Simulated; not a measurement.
# Si3H2O at 2 levels of theory: results, times and hardware

Si3H2O (SMILES O=[SiH][Si]#[SiH]) has 6 atoms, and is taken here as neutral and with spin multiplicity 1. A run at the r²SCAN-D4/def2-SVP level (78 basis functions) finished in 1.6 s, on 1 thread of an Intel Xeon 6975P-C (Granite Rapids). Every run below took under ten seconds.

Neighbour distances: Si–Si 2.17 to 2.32 Å, Si–O 1.52 Å, Si–H 1.48 to 1.49 Å. Single points, computed with an electronic-structure code. Each run used 1 thread of an Intel Xeon 6975P-C (Granite Rapids).

| Method | Basis | Energy (hartree) | HOMO–LUMO gap (eV) | Wall time | Notes |
| --- | --- | --- | --- | --- | --- |
| r²SCAN-D4 | def2-SVP (78 functions) | −944.34723 | 1.74 | 1.6 s | no search from other starts |
| HF | STO-3G (34 functions) | −931.55319 | – | 0.24 s |  |

No ratio is drawn from the two times, since the runs differ in settings.

The r²SCAN-D4/def2-SVP run was launched with `dft run input.yaml --threads 1 --pin off --max-ram 2610MiB --events-out events.jsonl --progress --plain --runs-dir runs`.

Times are wall-clock times, each measured once on a host shared with other jobs, which makes it rough. The program was a development build of December 2026, and later builds may differ in speed. Unless noted, its times include a search for a lower state from other starts. The results hold for the settings shown, and need not be converged.
